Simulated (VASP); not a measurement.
WBiO6: results and run times by method

The system is a crystal of composition WBiO6. A relaxation of cell and atoms at the r²SCAN level (8 atoms, 5×5×5 k mesh) finished in 13 min in VASP, with 1 MPI rank on an Intel Xeon.

Starting cell: 8 atoms, space group Fm-3m, edges of 5.574 Å, angles of 60°, 15.31 Å³ per atom. Relaxation of cell and atoms, run with VASP 6.6.1. Settings: plane waves to 600 eV with PAW (Bi_d, O, W_sv); a 5×5×5 k mesh; no spin polarisation. r²SCAN took 13 min with 1 MPI rank on an Intel Xeon. Result: relaxed volume 15.40 Å³/atom, no gap.

The time of r²SCAN includes a first step with PBE, which took 48 s.

Starting cell: 8 atoms, space group Fm-3m, edges of 5.871 Å, angles of 60°, 17.89 Å³ per atom. Relaxation of cell and atoms, run with VASP 6.6.1. Settings: plane waves to 600 eV with PAW (Bi_d, O, W_sv); a 4×4×4 k mesh; no spin polarisation. PBE took 6.7 min with 1 MPI rank on an Intel Xeon. Result: relaxed volume 15.87 Å³/atom, no gap.

Each step of the r²SCAN run was launched with:
    mpirun -np 1 vasp_std > vasp.out

Each time is the wall time of a single run on a host shared with other jobs, which makes it rough. Results belong to these settings; their convergence is not shown here.
